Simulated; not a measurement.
How long does RPA@PBE take for Au3Ag4?

Au3Ag4 has 7 atoms, and is taken here with a charge of −1 and with spin multiplicity 1. A run at the RPA@PBE/def2-TZVPD level (289 basis functions) took 36 s, on 4 threads of an Arm Neoverse V2, building on an earlier run.

Neighbour distances: Au–Ag 2.63 to 2.91 Å, Ag–Ag 2.63 to 2.88 Å. Single points, computed with an electronic-structure code. Settings: def2-TZVPD (289 functions); no search from other starts; core potential; started from an earlier run. Each run used 4 threads of an Arm Neoverse V2.

Method      Energy (hartree)  Correlation energy (hartree)  HOMO–LUMO gap (eV)  Wall time  Notes
PBE-D4      −995.71700        –                             1.21                8.5 s      also forces
r²SCAN-D4   −995.89822        –                             1.38                19 s
PBE0-D4     −995.46776        –                             2.23                18 s
r²SCAN0-D4  −995.52791        –                             2.38                27 s
ωB97M-V     −994.93588        –                             5.00                59 s
MP2         −992.41980        −3.39716                      –                   21 s       no frozen orbitals
RPA@PBE     −993.13932        −4.28633                      –                   36 s       no frozen orbitals

No ratio to PBE-D4 is drawn for the higher levels, since the runs differ in settings.

The RPA@PBE run was launched with:
    dft run in.yaml --threads 4 --pin off --events-out ev --progress --plain --max-ram 4787MiB

Each time is the wall time of a single run on a host shared with other jobs, which makes it rough. The times of the program are those of a development build of December 2026. The results hold for the settings shown, and need not be converged.
